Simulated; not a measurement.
# What PBE and CCSD(T) cost for C5H11Br

C5H11Br has 17 atoms, and is taken here with a charge of +1 and with spin multiplicity 2. A run at the CCSD(T)/def2-TZVPP level (357 basis functions) needed 2.7 min, on one NVIDIA H100 GPU and 2 threads of an AMD EPYC 7R13 (Zen 3).

Neighbour distances: C–Br 1.95 Å, C–C 1.51 to 1.52 Å, C–H 1.09 to 1.10 Å. Single points, run with an electronic-structure code. Settings: unrestricted. Each run used one NVIDIA H100 GPU and 2 threads of an AMD EPYC 7R13 (Zen 3).

| Method | Basis | Energy (hartree) | Correlation energy (hartree) | Wall time | Notes |
| --- | --- | --- | --- | --- | --- |
| PBE-D4 | def2-TZVPP (357 functions) | −2770.38510 | – | 31 s |  |
| r²SCAN-D4 | def2-TZVPP (357 functions) | −2770.89944 | – | 20 s |  |
| B3LYP-D4 | def2-TZVPP (357 functions) | −2771.08799 | – | 17 s |  |
| PBE0-D4 | def2-TZVPP (357 functions) | −2770.49598 | – | 12 s |  |
| ωB97M-V | def2-TZVPP (357 functions) | −2770.75873 | – | 14 s |  |
| B2PLYP | def2-TZVPP (357 functions) | −2770.44490 | – | 13 s | 14 frozen orbitals |
| MP2 | aug-pcseg-2 (542 functions) | −2768.98576 | −1.07071 | 33 s | 14 frozen orbitals |
| CCSD(T) | def2-TZVPP (357 functions) | −2769.13278 | −1.22788 | 2.7 min | 14 frozen orbitals |

No ratio to PBE-D4/def2-TZVPP is drawn for the higher levels, because of different settings or searches for a lower state.

The CCSD(T)/def2-TZVPP run was launched with `dft run in.yaml --threads 2 --pin off --events-out ev --progress --plain --max-ram 32768MiB --backend cuda --devices 0, --max-vram 18GiB`.

Times are wall-clock times, each measured once on a shared host, where other jobs can slow it. Other jobs may have used the GPU too. The program was a development build of December 2026, and later builds may differ in speed. Unless noted, its times include a search for a lower state from other starts. Results belong to these settings; their convergence is not shown here.
